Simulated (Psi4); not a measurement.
How long does B2PLYP take for SiH2SCl?

SiH2SCl (SMILES S[SiH]Cl) has 5 atoms, and is taken here as neutral and with spin multiplicity 4, which need not be its ground state. A run at the B2PLYP/def2-SVPD level (94 basis functions) finished in 45 s in Psi4, on 1 thread of an Intel Xeon 6975P-C (Granite Rapids).

Neighbour distances: Si–Cl 2.05 Å, Si–S 2.13 Å, S–H 1.35 Å, Si–H 1.49 Å. Single points, computed with Psi4 1.11. Settings: unrestricted.

Method  Basis                     Energy (hartree)  Dipole (D)  Wall time  Hardware                                       Notes
HF      3-21G (43 functions)      −1141.19906       5.93        2.0 s      1 thread, Intel Xeon at 2.6 GHz (Ice Lake)     also forces
B2PLYP  def2-SVPD (94 functions)  −1148.12003       –           45 s       1 thread, Intel Xeon 6975P-C (Granite Rapids)  15 frozen orbitals; density fitting for correlation

No ratio is drawn from the two times, since the runs differ in hardware and settings.

The B2PLYP/def2-SVPD run was launched with:
    psi4 --qcschema input.json -n 1 --memory 1600MB

Each time is the wall time of a single run on a host shared with other jobs, which makes it rough. The results hold for the settings shown, and need not be converged.
